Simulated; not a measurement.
C2HCl3Ti at 11 levels of theory: results, times and hardware

C2HCl3Ti (SMILES C#[C][Ti]([Cl])([Cl])[Cl]) has 7 atoms, and is taken here as neutral and with spin multiplicity 1. A run at the CCSD(T)/def2-TZVPP level (266 basis functions) took 6.3 min, on 4 threads of an Arm Neoverse V1. Every run below took under ten minutes.

Neighbour distances: Ti–Cl 2.16 Å, Ti–C 1.99 Å, C–C 1.22 Å, C–H 1.07 Å. Single points, computed with an electronic-structure code. Each run used 4 threads of an Arm Neoverse V1.

Method      Basis                       Energy (hartree)  Correlation energy (hartree)  HOMO–LUMO gap (eV)  Dipole (D)  Wall time  Notes
BLYP-D4     def2-TZVPP (266 functions)  −2307.13451       –                             3.12                –           3.6 s
revPBE-D4   def2-TZVPP (266 functions)  −2306.76084       –                             3.17                –           3.6 s
B97M-V      def2-TZVPP (266 functions)  −2306.54182       –                             3.46                –           17 s
r²SCAN-D4   def2-TZVPP (266 functions)  −2306.94915       –                             3.45                1.69        9.0 s      also forces
HSE06-D4    def2-TZVPP (266 functions)  −2306.31185       –                             4.39                –           7.0 s
PBE0-D4     def2-TZVPP (266 functions)  −2306.34727       –                             5.17                –           6.5 s
r²SCAN0-D4  def2-TZVPP (266 functions)  −2306.87971       –                             5.38                –           11 s
PBE-QIDH    def2-TZVPP (266 functions)  −2305.96212       –                             –                   –           11 s       22 frozen orbitals
MP2         def2-QZVPP (447 functions)  −2304.89027       −1.41346                      –                   –           33 s       22 frozen orbitals
RPA@PBE     def2-TZVPP (266 functions)  −2305.36108       −2.06336                      –                   –           8.5 s      22 frozen orbitals
CCSD(T)     def2-TZVPP (266 functions)  −2304.83582       −1.41514                      –                   –           6.3 min    22 frozen orbitals

On like hardware and at like settings, PBE-QIDH/def2-TZVPP took about 3.0 times as long as BLYP-D4/def2-TZVPP, RPA@PBE/def2-TZVPP about 2.4 times and CCSD(T)/def2-TZVPP about 110 times. No ratio to BLYP-D4/def2-TZVPP is drawn for r²SCAN-D4/def2-TZVPP or MP2/def2-QZVPP, since the runs differ in settings.

The CCSD(T)/def2-TZVPP run was launched with:
    dft run in.yaml --threads 4 --pin off --events-out ev --progress --plain --max-ram 10444MiB

Each time is the wall time of a single run on a shared host, where other jobs can slow it. The times of the program are those of a development build of December 2026. Unless noted, its times include a search for a lower state from other starts. The results hold for the settings shown, and need not be converged.
